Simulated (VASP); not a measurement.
# The cost of calculations on TlGaO2

The system is a crystal of composition TlGaO2. A run at the r²SCAN level (8 atoms, 3×3×3 k mesh) needed 2.9 min in VASP, with 1 MPI rank on an Intel Xeon Platinum 8375C (Ice Lake). Every run below took under five minutes.

Cell: 8 atoms, space group Fd-3m, edges of 5.939 Å, angles of 60°, 18.52 Å³ per atom. Single points, run with VASP 6.6.1. Settings: no spin polarisation.
- LDA (plane waves to 600 eV with PAW (Ga_d, O, Tl_d); 5×5×5 mesh; also fields on a grid): 55 s with 1 MPI rank on an AMD EPYC 9R45 (Zen 5); gap 2.08 eV, pressure −5.8 GPa
- PBEsol (plane waves to 520 eV with PAW (Ga_d, O, Tl_d); 4×4×4 mesh): 2.2 min with 1 MPI rank on an AMD EPYC 7R43 (Zen 3); gap 2.22 eV, pressure −3.2 GPa

No cost ratio is given, since the runs differ in hardware and settings.

Cell: 8 atoms, space group Fd-3m, edges of 5.939 Å, angles of 60°, 18.52 Å³ per atom. Single point, run with VASP 6.6.1. Settings: plane waves to 660 eV with PAW (Ga_d, O, Tl_d); a 3×3×3 k mesh; no spin polarisation. r²SCAN took 2.9 min with 1 MPI rank on an Intel Xeon Platinum 8375C (Ice Lake). Result: gap 2.53 eV, pressure −2.6 GPa.

The time of r²SCAN includes a first step with PBE, which took 45 s.

Each step of the r²SCAN run was launched with `mpirun -np 1 vasp_std > vasp.out`.

Times are wall-clock times, each measured once on a host shared with other jobs, which makes it rough. Gaps are read on the k mesh, which can miss the band edges. Results belong to these settings; their convergence is not shown here.
